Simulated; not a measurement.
# C2H2Mg: results and run times by method

C2H2Mg (SMILES [CH2][C][Mg]) has 5 atoms, and is taken here as neutral and with spin multiplicity 3, which need not be its ground state. A run at the CCSD(T)/def2-TZVPP level (122 basis functions) took 38 s, on 2 threads of an Intel Xeon at 2.7 GHz. Every run below took under a minute.

Neighbour distances: Mg–C 2.03 Å, C–C 1.31 Å, C–H 1.09 Å. Single points, computed with an electronic-structure code. Settings: unrestricted. Each run used 2 threads of an Intel Xeon at 2.7 GHz.

| Method | Basis | Energy (hartree) | Correlation energy (hartree) | Dipole (D) | Wall time | Notes |
| --- | --- | --- | --- | --- | --- | --- |
| PBE0 | def2-TZVPD (127 functions) | −277.19396 | – | 1.18 | 3.3 s | also forces |
| CCSD(T) | def2-TZVPP (122 functions) | −276.96140 | −0.51048 | – | 38 s | 3 frozen orbitals |

No ratio is drawn from the two times, since the runs differ in settings. ⟨S²⟩ of the unrestricted determinant reaches 2.17, against 2.00 for a pure spin state.

Another geometry was used too. Neighbour distances: Mg–C 2.09 Å, C–C 1.31 Å, C–H 1.10 Å. Single point, run with an electronic-structure code. Settings: def2-SVP (56 functions); unrestricted; no search from other starts. r²SCAN-D4 took 1.3 s on 2 threads of an Intel Xeon at 2.7 GHz. Result: energy −277.16286 hartree.

The CCSD(T)/def2-TZVPP run was launched with `dft run input.yaml --threads 2 --pin off --max-ram 4350MiB --events-out events.jsonl --progress --plain --runs-dir runs`.

Times are wall-clock times, each measured once on a shared host, where other jobs can slow it. The times of the program are those of a development build of December 2026. Unless noted, its times include a search for a lower state from other starts. Results belong to these settings; their convergence is not shown here.
